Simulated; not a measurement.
# What LDA and r²SCAN cost for LuSe2

The system is a crystal of composition LuSe2. A run at the r²SCAN level (3 atoms, 10×10×6 k mesh) finished in 22 s, on 2 threads of an Arm Neoverse V2.

Cell: 3 atoms, space group P-3m1, edges of 4.042, 4.042 and 6.033 Å, angles of 90°, 90° and 120°, 28.45 Å³ per atom. Single points with forces, stress and populations, computed with an electronic-structure code. Settings: a 10×10×6 k mesh; no spin polarisation. Hardware for each run: 2 threads of an Arm Neoverse V2.

| Method | Basis | Gap (eV) | Pressure (GPa) | Largest force (eV/Å) | Wall time | Notes |
| --- | --- | --- | --- | --- | --- | --- |
| LDA | PAW, 420 eV | none | −4.6 | 0.342 | 7.3 s |  |
| PBEsol | PAW, 420 eV | none | −2.7 | 0.180 | 7.5 s |  |
| r²SCAN | PAW, 500 eV | none | −1.1 | 0.144 | 22 s | also fields on a grid |

No ratio to LDA is drawn for r²SCAN, since the runs differ in settings.

The r²SCAN run was launched with `dft run input.yaml --threads 2 --pin off --max-ram 2662MiB --backend cpu --events-out ev --progress --plain --runs-dir out`.

Each time is the wall time of a single run on a host shared with other jobs, which makes it rough. The times of the program are those of a development build of December 2026. Results belong to these settings; their convergence is not shown here.
